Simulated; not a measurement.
# Timings for CsHS: PBEsol and r²SCAN

The system is a crystal of composition CsHS. A relaxation of cell and atoms at the r²SCAN+rVV10 level (6 atoms, 12×12×2 k mesh) finished in 70 s, on 2 threads of an Arm Neoverse V2. Every run below took under five minutes.

Starting cell: 6 atoms, space group P6_3mc, edges of 3.693, 3.693 and 11.374 Å, angles of 90°, 90° and 120°, 22.39 Å³ per atom. Relaxation of cell and atoms, run with an electronic-structure code. Further output: fields on a grid. Settings: plane waves to 500 eV with PAW; a 12×12×2 k mesh; no spin polarisation. r²SCAN+rVV10 took 70 s on 2 threads of an Arm Neoverse V2. Result: relaxed volume 22.81 Å³/atom, gap 0.38 eV.

Starting cell: 6 atoms, space group P6_3mc, edges of 3.946, 3.946 and 11.731 Å, angles of 90°, 90° and 120°, 26.36 Å³ per atom. Relaxation of cell and atoms, run with an electronic-structure code. Settings: plane waves to 420 eV with PAW; a 6×6×2 k mesh; no spin polarisation. PBEsol took 22 s on 2 threads of an Arm Neoverse V2. Result: relaxed volume 22.39 Å³/atom, gap 0.23 eV.

The r²SCAN+rVV10 run was launched with `dft run input.yaml --threads 2 --pin off --max-ram 2211MiB --backend cpu --events-out ev --progress --plain --runs-dir out`.

Each time is the wall time of a single run on a shared host, where other jobs can slow it. The times of the program are those of a development build of December 2026. Gaps are read on the k mesh, which can miss the band edges. Results belong to these settings; their convergence is not shown here.
